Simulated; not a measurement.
# Timings for AlSiH4F: PBE, CCSD(T) and more

AlSiH4F has 7 atoms, and is taken here as neutral and with spin multiplicity 1. A run at the CCSD(T)/def2-TZVPP level (171 basis functions) finished in 25 s, on 2 threads of an Arm Neoverse V2.

Neighbour distances include: Al–Si 2.45 Å, Si–F 1.65 Å, Si–H 1.70 Å, Al–H 1.60 to 1.87 Å. No bond of normal length joins AlSiH2F and H2, which come within 2.20 Å. Single points, run with an electronic-structure code. Settings: def2-TZVPP (171 functions). Hardware for each run: 2 threads of an Arm Neoverse V2.

| Method | Energy (hartree) | Correlation energy (hartree) | HOMO–LUMO gap (eV) | Wall time | Notes |
| --- | --- | --- | --- | --- | --- |
| PBE-D4 | −633.80337 | – | – | 1.7 s |  |
| r²SCAN-D4 | −634.08313 | – | – | 4.0 s |  |
| B3LYP-D4 | −634.24066 | – | – | 2.6 s |  |
| PBE0-D4 | −633.84782 | – | 4.25 | 2.6 s |  |
| ωB97M-V | −634.10718 | – | – | 8.0 s |  |
| CCSD(T) | −633.14196 | −0.52877 | – | 25 s | 11 frozen orbitals |

With matching settings and hardware, r²SCAN-D4 took about 2.4 times as long as PBE-D4, ωB97M-V about 4.7 times and CCSD(T) about 15 times.

The CCSD(T) run was launched with `dft run in.yaml --threads 2 --pin off --events-out ev --progress --plain --max-ram 4352MiB`.

Each time is the wall time of a single run on a host shared with other jobs, which makes it rough. The program was a development build of December 2026, and later builds may differ in speed. Unless noted, its times include a search for a lower state from other starts. The results hold for the settings shown, and need not be converged.
